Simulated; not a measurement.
How long does RPA@PBE take for Ca6?

Ca6 has 6 atoms, and is taken here with a charge of +1 and with spin multiplicity 2. A run at the RPA@PBE/def2-TZVP level (216 basis functions) needed 18 s, on 4 threads of an Arm Neoverse V2, building on an earlier run. Every run below took under five minutes.

Neighbour distances: Ca–Ca 3.72 to 3.95 Å. Single points, run with an electronic-structure code. Settings: unrestricted; no search from other starts. Each run used 4 threads of an Arm Neoverse V2.

Method   Basis                      Energy (hartree)  Correlation energy (hartree)  Wall time  Notes
LDA      def2-TZVP (216 functions)  −4054.26864       –                             4.8 s      started from an earlier run
BLYP     def2-TZVP (216 functions)  −4065.31213       –                             13 s       started from an earlier run
r²SCAN   def2-TZVP (216 functions)  −4065.05058       –                             82 s       started from an earlier run
HF       STO-3G (78 functions)      −4019.89116       –                             1.4 s
PBE0     def2-TZVP (216 functions)  −4064.23650       –                             27 s       started from an earlier run
B2PLYP   def2-TZVP (216 functions)  −4064.38945       –                             40 s       30 frozen orbitals; started from an earlier run
MP2      def2-TZVP (216 functions)  −4061.55565       −1.18511                      25 s       30 frozen orbitals; started from an earlier run
RPA@PBE  def2-TZVP (216 functions)  −4062.26741       −2.00819                      18 s       30 frozen orbitals; started from an earlier run

No ratio to LDA/def2-TZVP is drawn for the higher levels, because of a start from an earlier run. ⟨S²⟩ of the unrestricted determinant reaches 2.81, against 0.75 for a pure spin state.

The RPA@PBE/def2-TZVP run was launched with:
    dft run in.yaml --threads 4 --pin off --events-out ev --progress --plain --max-ram 4787MiB

Each time is the wall time of a single run on a shared host, where other jobs can slow it. The times of the program are those of a development build of December 2026. The results hold for the settings shown, and need not be converged.
